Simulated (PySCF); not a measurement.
# What WP04 and PBE0 cost for C5H3FN2O

C5H3FN2O (SMILES O=Cc1cc(F)ncn1) has 12 atoms, and is taken here as neutral and with spin multiplicity 1. A run at the PBE0/def2-SVP level (141 basis functions) finished in 7.2 s in PySCF, on 1 thread of an Intel Xeon Platinum 8488C (Sapphire Rapids).

Neighbour distances include: C–F 1.33 Å, C–O 1.20 Å, C–N 1.31 to 1.33 Å, C–C 1.39 to 1.49 Å. NMR calculation with field gradients and fields on a grid, run with PySCF 2.14.0 (with in-house routines). Settings: pcSseg-1 (168 functions); density fitting; continuum solvent, dichloromethane. WP04 took 26 s on 1 thread of an Intel Xeon Platinum 8488C (Sapphire Rapids). Result: mean C shielding 8.0 ppm, mean H shielding 22.92 ppm, HOMO–LUMO gap 4.29 eV.

The geometry is the same as above. Single point, run with PySCF 2.14.0 (with in-house routines). Settings: def2-SVP (141 functions); density fitting; continuum solvent, dichloromethane. PBE0 took 7.2 s on 1 thread of an Intel Xeon Platinum 8488C (Sapphire Rapids). Result: energy −476.02708 hartree, HOMO–LUMO gap 5.28 eV, dipole 0.90 D.

Times are wall-clock times, each measured once on a host shared with other jobs, which makes it rough. The results hold for the settings shown, and need not be converged.
